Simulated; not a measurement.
Timings for HfO2: PBE, CCSDT(Q) and more

HfO2 has 3 atoms, and is taken here with a charge of +1 and with spin multiplicity 2. A run at the CCSDT(Q)/def2-SVP level (60 basis functions) needed 15 s, on one NVIDIA H100 GPU and 2 threads of an AMD EPYC 7R13 (Zen 3). Every run below took under a minute.

Neighbour distances: Hf–O 1.82 Å. Single points, run with an electronic-structure code. Settings: def2-SVP (60 functions); unrestricted; core potential.

Method    Energy (hartree)  Correlation energy (hartree)  Wall time  Hardware                                            Notes
PBE       −197.92445        –                             8.5 s      1 thread, AMD EPYC 7R13 (Zen 3)
B97M-V    −197.98700        –                             7.5 s      1 thread, AMD EPYC 7R13 (Zen 3)
r²SCAN    −197.99016        –                             4.1 s      1 thread, AMD EPYC 7R13 (Zen 3)
HF        −196.77491        –                             2.4 s      1 thread, AMD EPYC 7R13 (Zen 3)
B3LYP     −198.04710        –                             2.8 s      1 thread, AMD EPYC 7R13 (Zen 3)
PBE0      −197.85644        –                             3.0 s      1 thread, AMD EPYC 7R13 (Zen 3)
ωB97M-V   −197.89924        –                             13 s       1 thread, AMD EPYC 7R13 (Zen 3)
B2PLYP    −197.74473        –                             6.0 s      1 thread, AMD EPYC 7R13 (Zen 3)                     6 frozen orbitals
RPA@PBE   −197.40806        −0.71537                      11 s       1 thread, AMD EPYC 7R13 (Zen 3)                     6 frozen orbitals
CCSD(T)   −197.24137        −0.46646                      27 s       1 thread, AMD EPYC 7R13 (Zen 3)                     6 frozen orbitals
CCSDT(Q)  −197.24824        −0.47332                      15 s       1 × NVIDIA H100 + 2 threads, AMD EPYC 7R13 (Zen 3)  6 frozen orbitals

No ratio to PBE is drawn for the higher levels, because of different hardware or searches for a lower state. ⟨S²⟩ of the unrestricted determinant reaches 1.13, against 0.75 for a pure spin state. CCSDT(Q) lies 6.87 millihartree below CCSD(T). The T1 diagnostic reaches 0.074, so coupled cluster is less dependable here than usual.

The CCSDT(Q) run was launched with:
    dft run in.yaml --threads 2 --pin off --events-out ev --progress --plain --max-ram 24576MiB --backend cuda --devices 0, --max-vram 18GiB

Times are wall-clock times, each measured once on a shared host, where other jobs can slow it. Other jobs may have used the GPU too. The program was a development build of December 2026, and later builds may differ in speed. Unless noted, its times include a search for a lower state from other starts. Results belong to these settings; their convergence is not shown here.
